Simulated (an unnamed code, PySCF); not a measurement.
# How long does CCSD take for MoNH2O2F?

MoNH2O2F (SMILES [NH2][Mo](=[O])(=[O])[F]) has 7 atoms, and is taken here as neutral and with spin multiplicity 1. A run at the CCSD/def2-SVP level (97 basis functions) finished in 56 s in the unnamed code, on 1 thread of an Arm Neoverse V2.

Neighbour distances: Mo–F 1.85 Å, Mo–O 1.67 Å, Mo–N 1.91 Å, N–H 1.01 Å. Single points, run with the unnamed code. Settings: def2-SVP (97 functions); core potential. Each run used 1 thread of an Arm Neoverse V2.

| Method | Energy (hartree) | Correlation energy (hartree) | HOMO–LUMO gap (eV) | Wall time | Notes |
| --- | --- | --- | --- | --- | --- |
| PBE | −374.12681 | – | 4.37 | 8.1 s |  |
| SVWN5 | −372.16199 | – | 4.41 | 5.7 s |  |
| HF | −372.10910 | – | 13.64 | 3.6 s |  |
| MP2 | −373.31439 | −1.20529 | – | 4.8 s | 4 frozen orbitals |
| CCSD | −373.23811 | −1.12901 | – | 56 s | 4 frozen orbitals |

No ratio to PBE is drawn for MP2 or CCSD, since the runs differ in settings. MP2 gives 107 % of the correlation energy of CCSD.

The geometry is the same as above. Single points, computed with PySCF 2.14.0. Hardware for each run: 1 thread of an Intel Xeon at 2.7 GHz.

| Method | Basis | Energy (hartree) | Correlation energy (hartree) | HOMO–LUMO gap (eV) | Dipole (D) | Notes |
| --- | --- | --- | --- | --- | --- | --- |
| HF | def2-TZVP (176 functions) | −372.52127 | – | 13.67 | 4.14 | core potential; also forces |
| B3LYP | def2-TZVP (176 functions) | −374.79263 | – | 6.14 | 3.87 | core potential; also forces |
| CCSD(T) | STO-3G (49 functions) | −4237.23670 | −0.50144 | – | – | 18 frozen orbitals |

The CCSD/def2-SVP run was launched with `dft run job.yaml --threads 1 --pin off --max-ram 2610MiB --events-out events.jsonl --progress --plain --runs-dir runs`.

Times are wall-clock times, each measured once on a host shared with other jobs, which makes it rough. The times of the unnamed code are those of a development build of December 2026. Unless noted, its times include a search for a lower state from other starts. Results belong to these settings; their convergence is not shown here.
